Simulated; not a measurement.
# The cost of calculations on HfHOBr3

HfHOBr3 has 6 atoms, and is taken here as neutral and with spin multiplicity 3, which need not be its ground state. A run at the PBE0/def2-SVPD level (189 basis functions) took 3.2 min, on 2 threads of an Intel Xeon 6975P-C (Granite Rapids). Every run below took under five minutes.

Neighbour distances: Hf–Br 2.49 Å, Hf–O 1.88 Å, O–H 0.96 Å. Single point, run with an electronic-structure code. Settings: def2-SVPD (189 functions); unrestricted; core potential. PBE0 took 3.2 min on 2 threads of an Intel Xeon 6975P-C (Granite Rapids). Result: energy −7844.46343 hartree.

Another geometry was used too. Neighbour distances: Hf–Br 2.46 to 2.47 Å, Hf–O 1.84 Å, O–H 0.96 Å. Single point, run with an electronic-structure code. Settings: def2-SVP (147 functions); unrestricted; no search from other starts; core potential. r²SCAN-D4 took 13 s on 2 threads of an Intel Xeon 6975P-C (Granite Rapids). Result: energy −7845.39690 hartree.

The PBE0/def2-SVPD run was launched with `dft run input.yaml --threads 2 --pin off --max-ram 6090MiB --events-out events.jsonl --progress --plain --runs-dir runs`.

Times are wall-clock times, each measured once on a shared host, where other jobs can slow it. The times of the program are those of a development build of December 2026. Unless noted, its times include a search for a lower state from other starts. Results belong to these settings; their convergence is not shown here.
